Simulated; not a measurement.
# The cost of calculations on InGa26As26

The system is a supercell of composition InGa26As26. A run at the HSE06 level (53 atoms, 1×1×1 shifted k mesh) needed 83 s, on one NVIDIA H100 GPU and 2 threads of an AMD EPYC 7R13 (Zen 3). Every run below took under five minutes.

Cell: 53 atoms, edges of 12.017 Å, angles of 60°, 23.15 Å³ per atom. Single points with forces, run with an electronic-structure code. Settings: spin-polarised; total moment held. Each run used one NVIDIA H100 GPU and 2 threads of an AMD EPYC 7R13 (Zen 3).
- PBE (plane waves to 420 eV with PAW (an earlier set); 2×2×2 shifted mesh): 15 s; gap 0.08 eV, largest force 0.281 eV/Å, net moment 1.00 μB
- r²SCAN (plane waves to 500 eV with PAW (an earlier set); 1×1×1 shifted mesh): 15 s; gap 0.46 eV, largest force 0.190 eV/Å, net moment 1.00 μB
- HSE06 (plane waves to 420 eV with PAW (an earlier set); 1×1×1 shifted mesh): 83 s; largest force 0.260 eV/Å

No ratio to PBE is drawn for r²SCAN or HSE06, since the runs differ in settings. At one k point in this cell, the results of HSE06 may be off.

Each time is the wall time of a single run on a shared host, where other jobs can slow it. Other jobs may have used the GPU too. The program was a development build of December 2026, and later builds may differ in speed. With spin, its times can include a search for a lower state. Gaps lie between the cell's highest filled and lowest empty level on the k mesh. Results belong to these settings; their convergence is not shown here.
